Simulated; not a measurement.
# How long does HSE06 take for CuBiSO?

The system is a crystal of composition CuBiSO. A run at the HSE06 level (8 atoms, 4×4×2 k mesh) finished in 46 s, on 4 threads of an AMD EPYC 9R45 (Zen 5).

Cell: 8 atoms, space group P4/nmm, edges of 3.846, 3.846 and 8.549 Å, angles of 90°, 15.81 Å³ per atom. Single points with forces, stress and bands on a path, computed with an electronic-structure code. Settings: no spin polarisation. Hardware for each run: 4 threads of an AMD EPYC 9R45 (Zen 5).

| Method | Basis | k mesh | Gap (eV) | Pressure (GPa) | Largest force (eV/Å) | Wall time | Notes |
| --- | --- | --- | --- | --- | --- | --- | --- |
| PBE | PAW, 420 eV | 6×6×4 | 0.53 | 4.4 | 0.436 | 3.1 s |  |
| r²SCAN | PAW, 500 eV | 6×6×4 | 0.82 | 1.4 | 0.018 | 4.2 s |  |
| HF | PAW, 420 eV | 4×4×2 | 8.07 | 9.4 | 1.289 | 56 s | also fields on a grid |
| HSE06 | PAW, 420 eV | 4×4×2 | 1.64 | 1.2 | 0.298 | 46 s |  |
| PBE0 | PAW, 420 eV | 4×4×2 | 2.32 | 1.1 | 0.300 | 45 s | also fields on a grid |

On like hardware and at like settings, PBE0 took about 0.81 times as long as HF. A ratio under one can come from fewer iterations or a quieter host. No ratio to HF is drawn for HSE06, since the runs differ in settings.

Starting cell: 8 atoms, space group P4/nmm, edges of 3.855, 3.855 and 8.475 Å, angles of 90°, 15.75 Å³ per atom. Relaxations of cell and atoms, run with an electronic-structure code. Settings: an 8×8×4 k mesh; no spin polarisation. Each run used 2 threads of an Intel Xeon at 2.7 GHz.

| Method | Basis | Relaxed volume (Å³/atom) | Gap (eV) | Wall time |
| --- | --- | --- | --- | --- |
| PBE | PAW, 420 eV | 16.44 | 0.52 | 2.7 min |
| r²SCAN | PAW, 500 eV | 16.05 | 0.82 | 3.5 min |

No cost ratio is given, since the runs differ in settings.

The HSE06 run was launched with `dft run input.yaml --threads 4 --pin off --max-ram 9216MiB --backend cpu --events-out ev --progress --plain --runs-dir out`.

Times are wall-clock times, each measured once on a shared host, where other jobs can slow it. The times of the program are those of a development build of December 2026. Gaps are read on the k mesh, which can miss the band edges. Results belong to these settings; their convergence is not shown here.
